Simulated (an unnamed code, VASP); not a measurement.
# How long does r²SCAN take for K2PtO6?

The system is a crystal of composition K2PtO6. A relaxation of cell and atoms at the r²SCAN+rVV10 level (9 atoms, 8×8×4 k mesh) needed 5.6 min in the unnamed code, on 4 threads of an Arm Neoverse V2.

Starting cell: 9 atoms, space group C2/m, edges of 5.173, 5.173 and 9.598 Å, angles of 86.5°, 86.5° and 35°, 16.33 Å³ per atom. Relaxation of cell and atoms, run with the unnamed code. Settings: plane waves to 500 eV with PAW; an 8×8×4 k mesh; no spin polarisation. r²SCAN+rVV10 took 5.6 min on 4 threads of an Arm Neoverse V2. Result: relaxed volume 15.31 Å³/atom, no gap.

The cell is the same as at the start above. Single point with forces, stress and fields on a grid, run with VASP 6.6.1. Settings: plane waves to 600 eV with PAW (K_sv, O, Pt); a 6×6×4 k mesh; no spin polarisation; PBEsol, with 1 MPI rank on an Intel Xeon. Result: no gap, pressure 0.3 GPa, largest force 0.140 eV/Å.

The r²SCAN+rVV10 run was launched with `dft run input.yaml --threads 4 --pin off --max-ram 4608MiB --backend cpu --events-out ev --progress --plain --runs-dir out`.

Times are wall-clock times, each measured once on a host shared with other jobs, which makes it rough. The times of the unnamed code are those of a development build of December 2026. Results belong to these settings; their convergence is not shown here.
